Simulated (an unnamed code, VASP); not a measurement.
# SrTiO3 at 4 levels of theory: results, times and hardware

The system is a crystal of composition SrTiO3. A run at the G₀W₀@PBE level (5 atoms, 6×6×6 k mesh) needed 35 min in VASP, with 1 MPI rank on an Intel Xeon.

Cell: 5 atoms, space group Pm-3m, edges of 3.905 Å, angles of 90°, 11.91 Å³ per atom. Single points, computed with VASP 6.6.1.

| Method | Basis | k mesh | Gap (eV) | Pressure (GPa) | Wall time | Hardware | Notes |
| --- | --- | --- | --- | --- | --- | --- | --- |
| PBE | PAW (O, Sr_sv, Ti_sv), 520 eV | 6×6×6 | 1.86 | 4.9 | 80 s | 1 MPI rank, Intel Xeon Platinum 8259CL (Cascade Lake) | spin-polarised; also populations and fields on a grid |
| r²SCAN | PAW (O, Sr_sv, Ti_sv), 520 eV | 6×6×6 | 2.28 | 1.2 | 7.5 min | 1 MPI rank, Intel Xeon Platinum 8259CL (Cascade Lake) | spin-polarised; also populations and fields on a grid |
| HSE06 | PAW (O, Sr_sv, Ti_sv), 520 eV | 3×3×3 | 3.58 | −0.7 | 16 min | 1 MPI rank, AMD EPYC (Zen 5) | spin-polarised; also populations |
| HSE06 | PAW (O, Sr_sv, Ti_sv), 520 eV | 4×4×4 | 3.29 | −0.9 | 5.1 min | 1 × NVIDIA H100 + 1 MPI rank, AMD EPYC 7R13 (Zen 3) | PRECFOCK = Fast; no spin polarisation; also fields on a grid |
| G₀W₀@PBE | PAW (O_GW, Sr_sv_GW, Ti_sv_GW), 500 eV | 6×6×6 | 3.62 | – | 35 min | 1 MPI rank, Intel Xeon | 80 bands; screening to 100 eV; PRECFOCK = Fast; no spin polarisation |

No ratio to PBE is drawn for the higher levels, because of different hardware or settings or possibly different loads on the hosts. The gap is 0.42 eV wider with r²SCAN than with PBE. The 3.62 eV of G₀W₀@PBE is a quasiparticle gap; its starting point has 1.88 eV. The times of r²SCAN, HSE06 (CPU) and HSE06 (GPU) include a first step with PBE, which took 99 s, 14 s and 16 s. Of the 35 min for G₀W₀@PBE, the GW step itself took 33 min.

The starting cell is the same as above. Relaxations of cell and atoms, run with the unnamed code. Settings: an 8×8×8 k mesh; no spin polarisation. Each one ran with 2 threads of an Intel Xeon 6975P-C (Granite Rapids).

| Method | Basis | Relaxed volume (Å³/atom) | Gap (eV) |
| --- | --- | --- | --- |
| PBE | PAW, 420 eV | 12.20 | 1.85 |
| r²SCAN | PAW, 500 eV | 11.93 | 2.27 |

Each step of the G₀W₀@PBE run was launched with `mpirun -np 1 vasp_std > vasp.out`.

Times are wall-clock times, each measured once on a shared host, where other jobs can slow it. Other jobs may have used the GPU too. Gaps are read on the k mesh, which can miss the band edges. The results hold for the settings shown, and need not be converged.
